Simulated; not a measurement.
# The cost of calculations on C4H6F2S

C4H6F2S (SMILES FC(F)SC1CC1) has 13 atoms, and is taken here as neutral and with spin multiplicity 1. A run at the r²SCAN-D4/def2-SVP level (132 basis functions) finished in 1.8 s, on 4 threads of an Arm Neoverse V1. Every run below took under ten seconds.

Neighbour distances: C–S 1.80 to 1.82 Å, C–F 1.35 Å, C–C 1.49 to 1.50 Å, C–H 1.08 to 1.10 Å. Single points, run with an electronic-structure code. Hardware for each run: 4 threads of an Arm Neoverse V1.
- r²SCAN-D4 (def2-SVP, 132 functions; no search from other starts): 1.8 s; energy −753.27705 hartree
- HF (STO-3G, 45 functions): 0.16 s; energy −742.33495 hartree

No ratio is drawn from the two times, since the runs differ in settings.

The r²SCAN-D4/def2-SVP run was launched with `dft run input.yaml --threads 4 --pin off --max-ram 7830MiB --events-out events.jsonl --progress --plain --runs-dir runs`.

Times are wall-clock times, each measured once on a shared host, where other jobs can slow it. The program was a development build of December 2026, and later builds may differ in speed. Unless noted, its times include a search for a lower state from other starts. Results belong to these settings; their convergence is not shown here.
